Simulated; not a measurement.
# GeSi2H3Cl: results and run times by method

GeSi2H3Cl (SMILES [SiH3][Ge]#[Si]Cl) has 7 atoms, and is taken here as neutral and with spin multiplicity 1. A run at the r²SCAN-D4/def2-SVP level (101 basis functions) took 1.7 s, on 1 thread of an Intel Xeon 6975P-C (Granite Rapids). Every run below took under ten seconds.

Neighbour distances: Ge–Si 2.20 to 2.40 Å, Si–Cl 2.03 Å, Si–H 1.47 Å. Single points, computed with an electronic-structure code. Hardware for each run: 1 thread of an Intel Xeon 6975P-C (Granite Rapids).

| Method | Basis | Energy (hartree) | HOMO–LUMO gap (eV) | Wall time | Notes |
| --- | --- | --- | --- | --- | --- |
| r²SCAN-D4 | def2-SVP (101 functions) | −3117.29020 | 1.72 | 1.7 s | no search from other starts |
| HF | STO-3G (48 functions) | −3079.19753 | – | 0.30 s |  |

No cost ratio is given, since the runs differ in settings.

The r²SCAN-D4/def2-SVP run was launched with `dft run input.yaml --threads 1 --pin off --max-ram 2610MiB --events-out events.jsonl --progress --plain --runs-dir runs`.

Each time is the wall time of a single run on a shared host, where other jobs can slow it. The times of the program are those of a development build of December 2026. Unless noted, its times include a search for a lower state from other starts. The results hold for the settings shown, and need not be converged.
